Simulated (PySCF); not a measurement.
# The cost of calculations on C10H10O2Se2

C10H10O2Se2 (SMILES COc1c[se]c(-c2cc(OC)c[se]2)c1) has 24 atoms, and is taken here as neutral and with spin multiplicity 1. An NMR calculation at the PBE0/6-31G* level (252 basis functions) finished in 74 s in PySCF, on 1 thread of an Arm Neoverse V2. Every run below took under five minutes.

Neighbour distances: C–Se 1.86 to 1.88 Å, C–O 1.36 to 1.41 Å, C–C 1.37 to 1.43 Å, C–H 1.07 to 1.10 Å. NMR calculation, computed with PySCF 2.14.0 (with in-house routines). Settings: 6-31G* (252 functions); density fitting. PBE0 took 74 s on 1 thread of an Arm Neoverse V2. Result: mean C shielding 84.7 ppm, mean H shielding 27.59 ppm, HOMO–LUMO gap 4.24 eV.

The geometry is the same as above. Single point, run with PySCF 2.14.0 (with in-house routines). Settings: 6-31G* (252 functions); density fitting. B97-D took 68 s on 1 thread of an Arm Neoverse V2. Result: energy −5342.00130 hartree, HOMO–LUMO gap 2.62 eV, dipole 0.26 D.

Each time is the wall time of a single run on a host shared with other jobs, which makes it rough. Results belong to these settings; their convergence is not shown here.
